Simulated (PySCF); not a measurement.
# What revPBE and CAM-B3LYP cost for C3H11B3P

C3H11B3P (SMILES C=CC[BH2-]BBP) has 18 atoms, and is taken here with a charge of −1 and with spin multiplicity 1. An NMR calculation at the CAM-B3LYP/pcSseg-1 level (181 basis functions) took 29 s in PySCF, on 1 thread of an Intel Xeon Platinum 8488C (Sapphire Rapids).

Neighbour distances include: B–P 1.94 Å, C–C 1.33 to 1.47 Å, B–C 1.68 Å, B–B 1.57 to 1.74 Å. NMR calculations, computed with PySCF 2.14.0 (with in-house routines). Settings: pcSseg-1 (181 functions); density fitting. Each run used 1 thread of an Intel Xeon Platinum 8488C (Sapphire Rapids).

| Method | Mean C shielding (ppm) | Mean H shielding (ppm) | HOMO–LUMO gap (eV) | Wall time |
| --- | --- | --- | --- | --- |
| revPBE | 84.6 | 27.51 | 3.10 | 34 s |
| CAM-B3LYP | 82.7 | 27.64 | 7.26 | 29 s |

On like hardware and at like settings, CAM-B3LYP took about 0.86 times as long as revPBE. A ratio under one can come from fewer iterations or a quieter host.

Each time is the wall time of a single run on a host shared with other jobs, which makes it rough. The results hold for the settings shown, and need not be converged.
